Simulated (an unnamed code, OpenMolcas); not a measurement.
C5H12: HF and PBE0

C5H12 has 17 atoms, and is taken here with a charge of −1 and with spin multiplicity 2. A run at the PBE0/def2-SVPD level (196 basis functions) finished in 8.4 s in the unnamed code, on 2 threads of an Arm Neoverse V2.

Neighbour distances: C–C 1.53 to 1.54 Å, C–H 1.10 Å. Single point, computed with the unnamed code. Settings: def2-SVPD (196 functions); unrestricted; no search from other starts. PBE0 took 8.4 s on 2 threads of an Arm Neoverse V2. Result: energy −197.31634 hartree.

Another geometry was used too. Neighbour distances: C–C 1.52 to 1.53 Å, C–H 1.09 to 1.10 Å. Single point with forces, run with OpenMolcas 26.06. Settings: ANO-RCC-VDZP (130 functions); unrestricted; DKH2; HF. Result: energy −196.38388 hartree.

The highest filled level lies above zero in at least one run, where the extra charge is then held only by the finite basis.

The PBE0/def2-SVPD run was launched with:
    dft run input.yaml --threads 2 --pin off --max-ram 4350MiB --events-out events.jsonl --progress --plain --runs-dir runs

Each time is the wall time of a single run on a shared host, where other jobs can slow it. The unnamed code was a development build of December 2026, and later builds may differ in speed. The results hold for the settings shown, and need not be converged.
